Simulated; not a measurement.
# Ag5H4 at 8 levels of theory: results, times and hardware

Ag5H4 has 9 atoms, and is taken here with a charge of +1 and with spin multiplicity 1. A run at the RPA@PBE/def2-TZVP level (224 basis functions) needed 19 s, on 4 threads of an Arm Neoverse V1, building on an earlier run. Every run below took under a minute.

Neighbour distances: Ag–Ag 2.73 to 2.91 Å, Ag–H 1.76 to 1.87 Å. Single points, run with an electronic-structure code. Settings: def2-TZVP (224 functions); no search from other starts; core potential; started from an earlier run. Hardware for each run: 4 threads of an Arm Neoverse V1.

| Method | Energy (hartree) | Correlation energy (hartree) | HOMO–LUMO gap (eV) | Wall time | Notes |
| --- | --- | --- | --- | --- | --- |
| LDA | −735.92457 | – | 1.88 | 2.6 s |  |
| PBE-D4 | −737.28735 | – | 1.86 | 6.5 s | also forces |
| r²SCAN-D4 | −737.47722 | – | 2.19 | 11 s |  |
| HSE06-D4 | −737.18480 | – | 2.87 | 8.0 s |  |
| PBE0-D4 | −737.19092 | – | 3.62 | 9.5 s |  |
| ωB97M-V | −736.86466 | – | 7.44 | 28 s |  |
| MP2 | −735.22836 | −2.49953 | – | 8.0 s | no frozen orbitals |
| RPA@PBE | −735.87964 | −3.27870 | – | 19 s | no frozen orbitals |

No ratio to PBE-D4 is drawn for the higher levels, since the runs differ in settings.

The RPA@PBE run was launched with `dft run in.yaml --threads 4 --pin off --events-out ev --progress --plain --max-ram 4787MiB`.

Times are wall-clock times, each measured once on a host shared with other jobs, which makes it rough. The times of the program are those of a development build of December 2026. The results hold for the settings shown, and need not be converged.
